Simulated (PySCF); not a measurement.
# Timings for C4H11GaN2: KT3 and PBE0

C4H11GaN2 (SMILES C#CC[N](C)[GaH2-][NH3+]) has 18 atoms, and is taken here as neutral and with spin multiplicity 1. An NMR calculation at the PBE0/pcSseg-1 level (198 basis functions) finished in 28 s in PySCF, on 1 thread of an Intel Xeon 6975P-C (Granite Rapids). Every run below took under a minute.

Neighbour distances include: Ga–N 1.84 to 2.19 Å, C–N 1.45 Å, C–C 1.20 to 1.46 Å, Ga–H 1.54 Å. NMR calculations with field gradients, computed with PySCF 2.14.0 (with in-house routines). Settings: pcSseg-1 (198 functions); density fitting. Hardware for each run: 1 thread of an Intel Xeon 6975P-C (Granite Rapids).
- KT3 (also a triplet excitation): 40 s; mean C shielding 123.6 ppm, mean H shielding 28.61 ppm, HOMO–LUMO gap 3.93 eV
- PBE0: 28 s; mean C shielding 120.9 ppm, mean H shielding 28.59 ppm, HOMO–LUMO gap 6.09 eV

No ratio is drawn from the two times, since the runs differ in settings.

Each time is the wall time of a single run on a shared host, where other jobs can slow it. The results hold for the settings shown, and need not be converged.
